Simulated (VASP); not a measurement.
# Timings for RaI2: LDA, r²SCAN and more

The system is a crystal of composition RaI2. A run at the r²SCAN level (3 atoms, 8×8×8 k mesh) took 5.9 min in VASP, with 1 MPI rank on an Intel Xeon.

Cell: 3 atoms, space group Fm-3m, edges of 6.023 Å, angles of 60°, 51.50 Å³ per atom. Single points, run with VASP 6.6.1. Settings: an 8×8×8 k mesh; no spin polarisation.
- LDA (plane waves to 500 eV with PAW (I, Ra_sv)): 62 s with 1 MPI rank on an Intel Xeon (Emerald Rapids); gap 3.30 eV, pressure −2.0 GPa
- PBEsol (plane waves to 500 eV with PAW (I, Ra_sv)): 64 s with 1 MPI rank on an Intel Xeon (Emerald Rapids); gap 3.47 eV, pressure −1.2 GPa
- r²SCAN (plane waves to 550 eV with PAW (I, Ra_sv)): 5.9 min with 1 MPI rank on an Intel Xeon; gap 4.24 eV, pressure −0.1 GPa

No ratio to LDA is drawn for r²SCAN, since the runs differ in hardware and settings. The time of r²SCAN includes a first step with PBE, which took 78 s.

Each step of the r²SCAN run was launched with `mpirun -np 1 vasp_std > vasp.out`.

Each time is the wall time of a single run on a shared host, where other jobs can slow it. Gaps are read on the k mesh, which can miss the band edges. Results belong to these settings; their convergence is not shown here.
